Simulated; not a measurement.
What HF and r²SCAN cost for GeNH2O

GeNH2O (SMILES [NH+]#[Ge][OH]) has 5 atoms, and is taken here with a charge of +1 and with spin multiplicity 1. A run at the r²SCAN-D4/def2-SVP level (70 basis functions) needed 1.1 s, on 1 thread of an Intel Xeon 6975P-C (Granite Rapids). Every run below took under ten seconds.

Neighbour distances: Ge–O 1.65 Å, Ge–N 1.67 Å, O–H 0.97 Å, N–H 1.03 Å. Single points, computed with an electronic-structure code. Each one ran with 1 thread of an Intel Xeon 6975P-C (Granite Rapids).

Method     Basis                    Energy (hartree)  HOMO–LUMO gap (eV)  Wall time  Notes
r²SCAN-D4  def2-SVP (70 functions)  −2207.37727       2.76                1.1 s      no search from other starts
HF         STO-3G (30 functions)    −2180.21025       –                   0.16 s

No cost ratio is given, since the runs differ in settings.

The r²SCAN-D4/def2-SVP run was launched with:
    dft run input.yaml --threads 1 --pin off --max-ram 2610MiB --events-out events.jsonl --progress --plain --runs-dir runs

Times are wall-clock times, each measured once on a shared host, where other jobs can slow it. The times of the program are those of a development build of December 2026. Unless noted, its times include a search for a lower state from other starts. The results hold for the settings shown, and need not be converged.
